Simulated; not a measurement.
# Ga47O73 at 2 levels of theory: results, times and hardware

The system is a supercell of composition Ga47O73 with a charge of −1 per cell. A run at the HSE06 level (120 atoms, 1×1×1 shifted k mesh) finished in 53 s, on one NVIDIA GB200 GPU and 8 threads of an Arm Neoverse V2.

Cell: 120 atoms, edges of 12.277, 9.142 and 11.621 Å, angles of 90°, 103.7° and 90°, 10.56 Å³ per atom. Single point with forces, populations and analysis of states, run with an electronic-structure code. Settings: plane waves to 420 eV with PAW; a 1×1×1 shifted k mesh; no spin polarisation; symmetry off. HSE06 took 53 s on one NVIDIA GB200 GPU and 8 threads of an Arm Neoverse V2. Result: gap 4.10 eV, largest force 1.035 eV/Å.

The forces show that the atoms are well away from equilibrium.

Starting cell: 120 atoms, edges of 12.277, 9.142 and 11.621 Å, angles of 90°, 103.7° and 90°, 10.56 Å³ per atom. Its atoms' positions may differ from those above. Relaxation of the atoms, computed with an electronic-structure code. Further output: populations. Settings: plane waves to 420 eV with PAW; a 1×1×1 shifted k mesh; no spin polarisation; symmetry off. PBEsol took 20 s on one NVIDIA GB200 GPU and 8 threads of an Arm Neoverse V2. Result: gap 2.22 eV.

The HSE06 run was launched with `dft run in.yaml --threads 8 --pin off --max-ram 118750MiB --runs-dir r --events-out ev --progress --plain --backend cuda --devices 0, --max-vram 170GiB`.

Each time is the wall time of a single run on a host shared with other jobs, which makes it rough. Other jobs may have used the GPU too. The program was a development build of December 2026, and later builds may differ in speed. Gaps lie between the cell's highest filled and lowest empty level on the k mesh. The results hold for the settings shown, and need not be converged.
